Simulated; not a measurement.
# The cost of calculations on C2H4GaNO

C2H4GaNO (SMILES O[C]1([GaH2])C=N1) has 9 atoms, and is taken here as neutral and with spin multiplicity 1. A run at the CCSD(T)/def2-TZVPP level (228 basis functions) finished in 2.3 min, on 4 threads of an Arm Neoverse V1.

Neighbour distances include: Ga–C 1.97 Å, C–O 1.39 Å, C–N 1.25 to 1.54 Å, C–C 1.44 Å. Single points, run with an electronic-structure code. Each run used 4 threads of an Arm Neoverse V1.

| Method | Basis | Energy (hartree) | Correlation energy (hartree) | HOMO–LUMO gap (eV) | Dipole (D) | Wall time | Notes |
| --- | --- | --- | --- | --- | --- | --- | --- |
| LDA | def2-TZVPP (228 functions) | −2128.69952 | – | 3.09 | – | 1.1 s |  |
| revPBE-D4 | def2-TZVPP (228 functions) | −2133.24944 | – | 3.22 | – | 1.9 s |  |
| B97M-V | def2-TZVPP (228 functions) | −2133.02777 | – | 3.61 | – | 9.0 s |  |
| r²SCAN-D4 | def2-TZVPP (228 functions) | −2133.30135 | – | 3.65 | 2.29 | 4.6 s | also forces |
| HSE06-D4 | def2-TZVPP (228 functions) | −2132.92737 | – | 4.60 | – | 3.0 s |  |
| PBE0-D4 | def2-TZVPP (228 functions) | −2132.93876 | – | 5.37 | – | 2.8 s |  |
| r²SCAN0-D4 | def2-TZVPP (228 functions) | −2133.24225 | – | 5.68 | – | 4.6 s |  |
| PBE-QIDH | def2-TZVPP (228 functions) | −2132.56081 | – | – | – | 6.0 s | 13 frozen orbitals |
| MP2 | def2-QZVPP (437 functions) | −2131.92659 | −1.28291 | – | – | 23 s | 13 frozen orbitals |
| RPA@PBE | def2-TZVPP (228 functions) | −2132.04687 | −1.52578 | – | – | 4.6 s | 13 frozen orbitals |
| CCSD(T) | def2-TZVPP (228 functions) | −2131.63238 | −1.03867 | – | – | 2.3 min | 13 frozen orbitals |

With matching settings and hardware, PBE-QIDH/def2-TZVPP took about 5.2 times as long as LDA/def2-TZVPP, RPA@PBE/def2-TZVPP about 4.0 times and CCSD(T)/def2-TZVPP about 120 times. No ratio to LDA/def2-TZVPP is drawn for r²SCAN-D4/def2-TZVPP or MP2/def2-QZVPP, since the runs differ in settings.

The CCSD(T)/def2-TZVPP run was launched with `dft run in.yaml --threads 4 --pin off --events-out ev --progress --plain --max-ram 10444MiB`.

Each time is the wall time of a single run on a shared host, where other jobs can slow it. The times of the program are those of a development build of December 2026. Unless noted, its times include a search for a lower state from other starts. The results hold for the settings shown, and need not be converged.
